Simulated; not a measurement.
# How long does B97M-V take for CH5BOSi?

CH5BOSi (SMILES B1CO[SiH2]1) has 9 atoms, and is taken here as neutral and with spin multiplicity 3, which need not be its ground state. A run at the B97M-V/aug-pcseg-2 level (303 basis functions) needed 45 s, on 2 threads of an Arm Neoverse V1.

Neighbour distances include: Si–O 1.68 Å, B–Si 2.01 Å, C–O 1.45 Å, B–C 1.57 Å. Single points, run with an electronic-structure code. Settings: unrestricted. Hardware for each run: 2 threads of an Arm Neoverse V1.

| Method | Basis | Energy (hartree) | Wall time | Notes |
| --- | --- | --- | --- | --- |
| B97M-V | aug-pcseg-2 (303 functions) | −430.51240 | 45 s |  |
| PBE-QIDH | cc-pVDZ (85 functions) | −430.09163 | 9.0 s | 8 frozen orbitals |

No ratio is drawn from the two times, since the runs differ in settings.

The B97M-V/aug-pcseg-2 run was launched with `dft run in.yaml --threads 2 --pin off --events-out ev --progress --plain --max-ram 4352MiB`.

Times are wall-clock times, each measured once on a host shared with other jobs, which makes it rough. The program was a development build of December 2026, and later builds may differ in speed. Unless noted, its times include a search for a lower state from other starts. Results belong to these settings; their convergence is not shown here.
